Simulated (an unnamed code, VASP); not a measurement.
How long does HSE06 take for CsLi2I3?

The system is a crystal of composition CsLi2I3. A run at the HSE06 level (6 atoms, 4×4×2 k mesh) needed 1.9 min in the unnamed code, on 4 threads of an Intel Xeon Platinum 8488C (Sapphire Rapids).

Cell: 6 atoms, space group P-4m2, edges of 4.587, 4.587 and 10.887 Å, angles of 90°, 38.18 Å³ per atom. Single points with forces, stress and bands on a path, run with the unnamed code. Settings: no spin polarisation. Each run used 4 threads of an Intel Xeon Platinum 8488C (Sapphire Rapids).

Method  Basis        k mesh  Gap (eV)  Pressure (GPa)  Largest force (eV/Å)  Wall time  Notes
PBE     PAW, 420 eV  6×6×2   4.05      0.3             0.014                 11 s
r²SCAN  PAW, 500 eV  6×6×2   4.71      0.0             0.001                 10 s       also fields on a grid
HSE06   PAW, 420 eV  4×4×2   5.05      0.0             0.018                 1.9 min
PBE0    PAW, 420 eV  4×4×2   5.74      0.0             0.015                 1.8 min

No ratio to PBE is drawn for r²SCAN, HSE06 or PBE0, since the runs differ in settings.

The cell is the same as above. Single points with forces and stress, run with VASP 6.6.1. Settings: a 4×4×2 k mesh; no spin polarisation.

Method  Basis                          Gap (eV)  Pressure (GPa)  Largest force (eV/Å)  Notes
PBEsol  PAW (Cs_sv, I, Li_sv), 520 eV  3.88      –               0.037
r²SCAN  PAW (Cs_sv, I, Li_sv), 520 eV  4.71      –               0.022
PBE0    PAW (Cs_sv, I, Li_sv), 650 eV  5.74      −0.1            0.018                 also fields on a grid

From PBEsol to r²SCAN the gap goes from 3.88 to 4.71 eV.

Starting cell: 6 atoms, space group P-4m2, edges of 4.625, 4.625 and 10.938 Å, angles of 90°, 38.99 Å³ per atom. Relaxations of cell and atoms, computed with the unnamed code. Settings: a 6×6×2 k mesh; no spin polarisation. Each one ran with 4 threads of an Intel Xeon Platinum 8488C (Sapphire Rapids).

Method  Basis        Relaxed volume (Å³/atom)  Gap (eV)  Wall time
PBEsol  PAW, 420 eV  36.33                     4.02      19 s
r²SCAN  PAW, 500 eV  38.18                     4.71      37 s

No cost ratio is given, since the runs differ in settings.

The HSE06 run was launched with:
    dft run input.yaml --threads 4 --pin off --max-ram 5529MiB --backend cpu --events-out ev --progress --plain --runs-dir out

Times are wall-clock times, each measured once on a host shared with other jobs, which makes it rough. The unnamed code was a development build of December 2026, and later builds may differ in speed. Gaps are read on the k mesh, which can miss the band edges. The results hold for the settings shown, and need not be converged.
